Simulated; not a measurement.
# BGeH4: results and run times by method

BGeH4 has 6 atoms, and is taken here with a charge of +1 and with spin multiplicity 1. A run at the CCSD(T)/def2-TZVPP level (135 basis functions) needed 12 s, on 2 threads of an Arm Neoverse V1.

Neighbour distances: B–Ge 2.00 Å, Ge–H 1.56 Å, B–H 1.18 to 1.26 Å. Single points, computed with an electronic-structure code. Settings: def2-TZVPP (135 functions). Hardware for each run: 2 threads of an Arm Neoverse V1.

| Method | Energy (hartree) | Correlation energy (hartree) | HOMO–LUMO gap (eV) | Wall time | Notes |
| --- | --- | --- | --- | --- | --- |
| PBE-D4 | −2103.54069 | – | – | 1.3 s |  |
| r²SCAN-D4 | −2103.86878 | – | – | 2.9 s |  |
| B3LYP-D4 | −2103.96199 | – | – | 1.8 s |  |
| PBE0-D4 | −2103.59835 | – | 5.40 | 1.4 s |  |
| ωB97M-V | −2103.75514 | – | – | 6.0 s |  |
| CCSD(T) | −2102.42425 | −0.38748 | – | 12 s | 10 frozen orbitals |

On like hardware and at like settings, r²SCAN-D4 took about 2.2 times as long as PBE-D4, ωB97M-V about 4.6 times and CCSD(T) about 9.2 times.

The CCSD(T) run was launched with `dft run in.yaml --threads 2 --pin off --events-out ev --progress --plain --max-ram 4352MiB`.

Times are wall-clock times, each measured once on a host shared with other jobs, which makes it rough. The program was a development build of December 2026, and later builds may differ in speed. Unless noted, its times include a search for a lower state from other starts. The results hold for the settings shown, and need not be converged.
